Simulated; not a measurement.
# GeOF: results and run times by method

GeOF has 3 atoms, and is taken here with a charge of +1 and with spin multiplicity 1. A run at the CCSDT(Q)/cc-pVDZ level (55 basis functions) needed 40 s, on 1 thread of an Arm Neoverse N1. Every run below took under five minutes.

Neighbour distances: Ge–F 1.74 Å, Ge–O 1.67 Å. Single points, run with an electronic-structure code. Settings: cc-pVDZ (55 functions). Each run used 1 thread of an Arm Neoverse N1.

| Method | Energy (hartree) | Correlation energy (hartree) | Wall time | Notes |
| --- | --- | --- | --- | --- |
| PBE | −2251.14996 | – | 19 s | unrestricted |
| B97M-V | −2251.17269 | – | 55 s | unrestricted |
| r²SCAN | −2251.53454 | – | 32 s | unrestricted |
| HF | −2249.26569 | – | 11 s | unrestricted |
| B3LYP | −2251.66100 | – | 16 s | unrestricted |
| PBE0 | −2251.18099 | – | 15 s | unrestricted |
| ωB97M-V | −2251.46168 | – | 67 s | unrestricted |
| PBE-QIDH | −2250.72711 | – | 19 s | 16 frozen orbitals; unrestricted |
| MP2 | −2249.66565 | −0.46883 | 6.0 s | 16 frozen orbitals; no search from other starts; also forces |
| RPA@PBE | −2249.85803 | −0.70091 | 28 s | 16 frozen orbitals; unrestricted |
| CCSD(T) | −2249.69412 | −0.42843 | 46 s | 16 frozen orbitals; unrestricted |
| CCSDT(Q) | −2249.70526 | −0.50845 | 40 s | 16 frozen orbitals |

No ratio to PBE is drawn for the higher levels, because of different settings or searches for a lower state. ⟨S²⟩ of the unrestricted determinant reaches 0.96, against 0.00 for a pure spin state. The T1 diagnostic reaches 0.072, so coupled cluster is less dependable here than usual.

The CCSDT(Q) run was launched with `dft run in.yaml --threads 1 --pin off --events-out ev --progress --plain --max-ram 2393MiB`.

Each time is the wall time of a single run on a shared host, where other jobs can slow it. The times of the program are those of a development build of December 2026. Unless noted, its times include a search for a lower state from other starts. Results belong to these settings; their convergence is not shown here.
